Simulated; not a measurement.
# How long does CCSD(T) take for C4H4FNSi?

C4H4FNSi (SMILES N#CC1(F)C=C[SiH2]1) has 11 atoms, and is taken here as neutral and with spin multiplicity 1. A run at the CCSD(T)/def2-SVP level (122 basis functions) finished in 19 s, on 2 threads of an Intel Xeon at 2.7 GHz.

Neighbour distances include: Si–C 1.87 to 1.96 Å, C–F 1.39 Å, C–N 1.16 Å, C–C 1.35 to 1.52 Å. Single points, run with an electronic-structure code. Each one ran with 2 threads of an Intel Xeon at 2.7 GHz.
- MP2 (def2-TZVPP, 284 functions; 11 frozen orbitals): 13 s; energy −597.85065 hartree, correlation energy −1.16767 hartree
- CCSD(T) (def2-SVP, 122 functions; 11 frozen orbitals): 19 s; energy −597.23563 hartree, correlation energy −1.01971 hartree

No ratio is drawn from the two times, since the runs differ in settings.

Another geometry was used too. Neighbour distances include: Si–C 1.89 to 1.98 Å, C–F 1.39 Å, C–N 1.15 Å, C–C 1.34 to 1.51 Å. Single point, run with an electronic-structure code. Settings: def2-SVP (122 functions); no search from other starts. r²SCAN-D4 took 1.9 s on 2 threads of an Intel Xeon at 2.7 GHz. Result: energy −598.31514 hartree.

The CCSD(T)/def2-SVP run was launched with `dft run input.yaml --threads 2 --pin off --max-ram 4350MiB --events-out events.jsonl --progress --plain --runs-dir runs`.

Times are wall-clock times, each measured once on a shared host, where other jobs can slow it. The times of the program are those of a development build of December 2026. Unless noted, its times include a search for a lower state from other starts. The results hold for the settings shown, and need not be converged.
